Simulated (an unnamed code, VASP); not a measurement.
# WSe2 at 4 levels of theory: results, times and hardware

The system is a periodic cell of composition WSe2. A run at the PBE0 level (54 atoms, 1×1×1 k mesh) finished in 11 min in VASP, on one NVIDIA H100 GPU and 4 MPI ranks on an AMD EPYC 7R13 (Zen 3).

Cell: 54 atoms, space group P6_3/mmc, edges of 9.750, 9.750 and 12.826 Å, angles of 90°, 90° and 120°, 19.55 Å³ per atom. Single points with forces and stress, computed with VASP 6.6.1. Settings: a 1×1×1 k mesh; no spin polarisation.

| Method | Basis | Gap (eV) | Pressure (GPa) | Largest force (eV/Å) | Wall time | Hardware | Notes |
| --- | --- | --- | --- | --- | --- | --- | --- |
| PBE | PAW (Se, W_sv), 520 eV | 1.48 | 8.8 | 0.254 | 13 min | 1 MPI rank, AMD EPYC 7R13 (Zen 3) |  |
| PBE0 | PAW (Se, W_sv), 400 eV | 2.84 | 3.3 | 0.317 | 11 min | 1 × NVIDIA H100 + 4 MPI ranks, AMD EPYC 7R13 (Zen 3) | PRECFOCK = Fast; also fields on a grid |
| r²SCANh | PAW (Se, W_sv), 440 eV | 2.10 | 5.0 | 0.245 | 17 min | 4 MPI ranks, Intel Xeon Platinum 8375C (Ice Lake) | PRECFOCK = Fast |

No ratio to PBE is drawn for PBE0 or r²SCANh, since the runs differ in hardware and settings. The times of PBE0 and r²SCANh include a first step with PBE, which took 3.2 min and 1.9 min. A busy host probably lengthened the run of PBE0.

The cell is the same as above. Single points with forces and stress, computed with the unnamed code. Settings: no spin polarisation. Each one ran with one NVIDIA H100 GPU and 2 threads of an AMD EPYC 7R13 (Zen 3).

| Method | Basis | k mesh | Gap (eV) | Pressure (GPa) | Largest force (eV/Å) |
| --- | --- | --- | --- | --- | --- |
| PBE | PAW (an earlier set), 420 eV | 2×2×2 shifted | 1.40 | 8.2 | 0.536 |
| r²SCAN | PAW (an earlier set), 500 eV | 1×1×1 shifted | 1.87 | 6.1 | 0.315 |

Each step of the PBE0 run was launched with `mpirun -np 4 vasp_gam > vasp.out`.

Times are wall-clock times, each measured once on a shared host, where other jobs can slow it. Other jobs may have used the GPU too. The unnamed code was a development build of December 2026. Gaps are read on the k mesh, which can miss the band edges. The 1×1×1 mesh is coarse, and a denser one would cost more. Results belong to these settings; their convergence is not shown here.
